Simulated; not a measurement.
# What PBEsol and r²SCAN cost for PtIn

The system is a crystal of composition PtIn. A relaxation of cell and atoms at the r²SCAN level (2 atoms, 10×10×10 k mesh) needed 34 s, on 2 threads of an Arm Neoverse V1, building on an earlier run. Every run below took under a minute.

Starting cell: 2 atoms, space group Pm-3m, edges of 3.397 Å, angles of 90°, 19.59 Å³ per atom. Relaxation of cell and atoms, computed with an electronic-structure code. Further output: DOS, Bader charges, populations and fields on a grid. Settings: plane waves to 500 eV with PAW; a 10×10×10 k mesh; no spin polarisation; started from an earlier run. r²SCAN took 34 s on 2 threads of an Arm Neoverse V1. Result: relaxed volume 17.69 Å³/atom, no gap.

Starting cell: 2 atoms, space group Pm-3m, edges of 3.053 Å, angles of 90°, 14.23 Å³ per atom. Relaxation of cell and atoms, run with an electronic-structure code. Settings: plane waves to 420 eV with PAW; a 6×6×6 k mesh; no spin polarisation. PBEsol took 5.4 s on 1 thread of an Arm Neoverse V1. Result: relaxed volume 17.42 Å³/atom, no gap.

The r²SCAN run was launched with `dft run input.yaml --threads 2 --pin off --max-ram 3584MiB --backend cpu --events-out ev --progress --plain --runs-dir out`.

Times are wall-clock times, each measured once on a shared host, where other jobs can slow it. The times of the program are those of a development build of December 2026. The results hold for the settings shown, and need not be converged.
